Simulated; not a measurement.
# Timings for Sn4: PBE, CCSD(T) and more

Sn4 has 4 atoms, and is taken here with a charge of −4 and with spin multiplicity 1. A run at the CCSD(T)/def2-SVPD level (128 basis functions) needed 43 s, on 4 threads of an Intel Xeon at 2.5 GHz, building on an earlier run. Every run below took under five minutes.

Neighbour distances: Sn–Sn 3.04 Å. Single points, run with an electronic-structure code. Settings: no search from other starts. Each run used 4 threads of an Intel Xeon at 2.5 GHz.

| Method | Basis | Energy (hartree) | Correlation energy (hartree) | HOMO–LUMO gap (eV) | Wall time | Notes |
| --- | --- | --- | --- | --- | --- | --- |
| PBE-D4 | def2-TZVPD (224 functions) | −856.81990 | – | 0.01 | 45 s | core potential; started from an earlier run |
| revPBE-D4 | def2-TZVPD (224 functions) | −857.00652 | – | 0.02 | 35 s | core potential; started from an earlier run |
| r²SCAN-D4 | def2-TZVPD (224 functions) | −857.12185 | – | 0.07 | 54 s | core potential; started from an earlier run; also forces |
| HF | STO-3G (108 functions) | −23851.51800 | – | 9.22 | 4.2 s |  |
| BHLYP-D4 | def2-TZVPD (224 functions) | −856.49304 | – | 1.30 | 41 s | core potential; started from an earlier run |
| PBE0-D4 | def2-TZVPD (224 functions) | −856.82767 | – | 0.67 | 78 s | core potential; started from an earlier run |
| r²SCANh-D4 | def2-TZVPD (224 functions) | −857.07330 | – | 0.34 | 2.8 min | core potential; started from an earlier run |
| PBE-QIDH | def2-TZVPD (224 functions) | −856.03544 | – | – | 59 s | 16 frozen orbitals; core potential; started from an earlier run |
| MP2 | def2-TZVPD (224 functions) | −854.24448 | −1.38748 | – | 73 s | 16 frozen orbitals; core potential; started from an earlier run |
| RPA@PBE | def2-TZVPD (224 functions) | −854.60798 | −1.82161 | – | 2.7 min | 16 frozen orbitals; core potential; started from an earlier run |
| CCSD(T) | def2-SVPD (128 functions) | −853.35035 | −0.55144 | – | 43 s | 16 frozen orbitals; core potential; started from an earlier run |

No ratio to PBE-D4/def2-TZVPD is drawn for the higher levels, because of different settings or a start from an earlier run. The highest filled level lies above zero in at least one run, where the extra charge is then held only by the finite basis.

The CCSD(T)/def2-SVPD run was launched with `dft run in.yaml --threads 4 --pin off --events-out ev --progress --plain --max-ram 3916MiB`.

Times are wall-clock times, each measured once on a host shared with other jobs, which makes it rough. The times of the program are those of a development build of December 2026. Results belong to these settings; their convergence is not shown here.
